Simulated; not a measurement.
# The cost of calculations on In12Sb11H32

In12Sb11H32 has 55 atoms, and is taken here with a charge of −1 and with spin multiplicity 1. A run at the MP2/def2-SVP level (758 basis functions) finished in 15 s, on one NVIDIA H100 GPU and 11 threads of an AMD EPYC 7R13 (Zen 3), building on an earlier run. Every run below took under a minute.

Neighbour distances: In–Sb 2.78 to 2.92 Å, Sb–H 1.70 to 1.71 Å, In–H 1.73 to 1.75 Å. Single points, computed with an electronic-structure code. Settings: no search from other starts; core potential; started from an earlier run. Each run used one NVIDIA H100 GPU and 11 threads of an AMD EPYC 7R13 (Zen 3).

| Method | Basis | Energy (hartree) | Correlation energy (hartree) | HOMO–LUMO gap (eV) | Wall time | Notes |
| --- | --- | --- | --- | --- | --- | --- |
| PBE-D4 | def2-TZVP (1342 functions) | −4944.24769 | – | 2.64 | 14 s | density fitting; also forces |
| r²SCAN-D4 | def2-TZVP (1342 functions) | −4946.15661 | – | 2.99 | 11 s | density fitting |
| PBE0-D4 | def2-TZVP (1342 functions) | −4944.41635 | – | 4.09 | 21 s | density fitting; also forces |
| r²SCAN0-D4 | def2-TZVP (1342 functions) | −4945.44570 | – | 4.29 | 17 s | density fitting |
| MP2 | def2-SVP (758 functions) | −4923.88948 | −2.57789 | – | 15 s | 92 frozen orbitals |

No ratio to PBE-D4/def2-TZVP is drawn for the higher levels, because of different settings or a start from an earlier run.

The MP2/def2-SVP run was launched with `dft run in.yaml --threads 11 --pin off --events-out ev --progress --plain --max-ram 174080MiB --backend cuda --devices 0, --max-vram 75GiB`.

Times are wall-clock times, each measured once on a shared host, where other jobs can slow it. The program was a development build of December 2026, and later builds may differ in speed. Results belong to these settings; their convergence is not shown here.
